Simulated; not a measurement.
Timings for CH3AlS: PBE, CCSD(T) and more

CH3AlS has 6 atoms, and is taken here as neutral and with spin multiplicity 1. A run at the CCSD(T)/def2-TZVPP level (157 basis functions) needed 3.5 s, on 8 threads of a virtual AMD Turin.

Neighbour distances: Al–S 2.00 Å, Al–C 1.93 Å, C–H 1.09 Å. The geometry need not be a minimum. Single points, run with an electronic-structure code. Hardware for each run: 8 threads of a virtual AMD Turin.

Method     Basis                       Energy (hartree)  Correlation energy (hartree)  HOMO–LUMO gap (eV)  Wall time  Notes
BLYP-D4    def2-TZVPP (157 functions)  −680.59439        –                             –                   0.75 s
PBE-D4     def2-TZVPP (157 functions)  −680.24276        –                             –                   0.75 s
B97M-V     def2-TZVPP (157 functions)  −680.44555        –                             –                   1.5 s
r²SCAN-D4  def2-TZVPP (157 functions)  −680.52442        –                             –                   1.0 s
B3LYP-D4   def2-TZVPP (157 functions)  −680.65257        –                             –                   0.80 s
PBE0-D4    def2-TZVPP (157 functions)  −680.30157        –                             5.46                0.80 s
ωB97M-V    def2-TZVPP (157 functions)  −680.54040        –                             –                   2.0 s
B2PLYP     def2-TZVPP (157 functions)  −680.32208        –                             –                   1.6 s      11 frozen orbitals
MP2        def2-QZVPP (287 functions)  −679.60023        −0.44795                      –                   3.0 s      11 frozen orbitals
RPA@PBE    def2-TZVPP (157 functions)  −679.81400        −0.71595                      –                   1.7 s      11 frozen orbitals
CCSD(T)    def2-TZVPP (157 functions)  −679.60168        −0.46886                      –                   3.5 s      11 frozen orbitals

At the same numerical settings on the same kind of machine, B2PLYP/def2-TZVPP took about 1.1 times as long as B97M-V/def2-TZVPP, RPA@PBE/def2-TZVPP about 1.1 times and CCSD(T)/def2-TZVPP about 2.4 times. No ratio to B97M-V/def2-TZVPP is drawn for B3LYP-D4/def2-TZVPP, PBE0-D4/def2-TZVPP or MP2/def2-QZVPP, because of different settings or a very short run.

The CCSD(T)/def2-TZVPP run was launched with:
    dft run in.yaml --threads 8 --pin off --events-out ev --progress --plain --max-ram 19148MiB

Each time is the wall time of a single run on a shared host, where other jobs can slow it. The times of the program are those of a development build of December 2026. Unless noted, its times include a search for a lower state from other starts. The results hold for the settings shown, and need not be converged.
